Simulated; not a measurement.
# Yb3Cd3As at 2 levels of theory: results, times and hardware

The system is a crystal of composition Yb3Cd3As. A run at the r²SCAN level (7 atoms, 6×6×6 k mesh) needed 5.4 min, on 1 thread of an Arm Neoverse V1. Every run below took under ten minutes.

Cell: 7 atoms, space group Pm-3m, edges of 6.146 Å, angles of 90°, 33.17 Å³ per atom. Single points with forces, stress, bands on a path, DOS, Bader charges, populations and fields on a grid, run with an electronic-structure code. Settings: a 6×6×6 k mesh; no spin polarisation. Each run used 1 thread of an Arm Neoverse V1.

| Method | Basis | Gap (eV) | Pressure (GPa) | Wall time |
| --- | --- | --- | --- | --- |
| PBE | PAW, 420 eV | none | 0.0 | 3.4 min |
| r²SCAN | PAW, 500 eV | none | −1.0 | 5.4 min |

No cost ratio is given, since the runs differ in settings.

The r²SCAN run was launched with `dft run input.yaml --threads 1 --pin off --max-ram 2048MiB --backend cpu --events-out ev --progress --plain --runs-dir out`.

Times are wall-clock times, each measured once on a shared host, where other jobs can slow it. The program was a development build of December 2026, and later builds may differ in speed. The results hold for the settings shown, and need not be converged.
